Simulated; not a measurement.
# How long does HSE06 take for GeI3Cl?

GeI3Cl has 5 atoms, and is taken here with a charge of +1 and with spin multiplicity 2. A run at the HSE06/def2-TZVPD level (277 basis functions) needed 88 s, on 4 threads of an Intel Xeon Platinum 8488C (Sapphire Rapids). Every run below took under five minutes.

Neighbour distances: Ge–I 2.49 Å, Ge–Cl 2.14 Å. Single points, computed with an electronic-structure code. Settings: unrestricted. Hardware for each run: 4 threads of an Intel Xeon Platinum 8488C (Sapphire Rapids).
- HSE06 (def2-TZVPD, 277 functions; core potential; also forces): 88 s; energy −3429.78958 hartree
- r²SCAN0-D3(BJ) (STO-3G, 108 functions): 36 s; energy −23067.71704 hartree

No cost ratio is given, since the runs differ in settings.

The HSE06/def2-TZVPD run was launched with `dft run in.yaml --threads 4 --pin off --events-out ev --progress --plain --max-ram 11315MiB`.

Each time is the wall time of a single run on a host shared with other jobs, which makes it rough. The times of the program are those of a development build of December 2026. Unless noted, its times include a search for a lower state from other starts. The results hold for the settings shown, and need not be converged.
